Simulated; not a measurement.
GaH5SeO3 at 2 levels of theory: results, times and hardware

GaH5SeO3 (SMILES [OH][Ga-]([OH])([OH])[SeH2+]) has 10 atoms, and is taken here as neutral and with spin multiplicity 3, which need not be its ground state. A run at the PBE0/def2-SVPD level (188 basis functions) took 46 s, on 2 threads of an Arm Neoverse V1. Every run below took under a minute.

Neighbour distances: Ga–Se 2.74 Å, Ga–O 1.79 to 1.80 Å, Se–H 1.47 Å, O–H 0.96 Å. Single point, run with an electronic-structure code. Settings: def2-SVPD (188 functions); unrestricted. PBE0 took 46 s on 2 threads of an Arm Neoverse V1. Result: energy −4553.51677 hartree.

Another geometry was used too. Neighbour distances: Ga–Se 2.72 Å, Ga–O 1.75 to 1.76 Å, Se–H 1.44 Å, O–H 0.95 Å. Single point, computed with an electronic-structure code. Settings: def2-SVP (131 functions); unrestricted; no search from other starts. r²SCAN-D4 took 7.8 s on 2 threads of an Arm Neoverse V1. Result: energy −4554.13190 hartree.

The PBE0/def2-SVPD run was launched with:
    dft run input.yaml --threads 2 --pin off --max-ram 6090MiB --events-out events.jsonl --progress --plain --runs-dir runs

Times are wall-clock times, each measured once on a host shared with other jobs, which makes it rough. The program was a development build of December 2026, and later builds may differ in speed. Unless noted, its times include a search for a lower state from other starts. The results hold for the settings shown, and need not be converged.
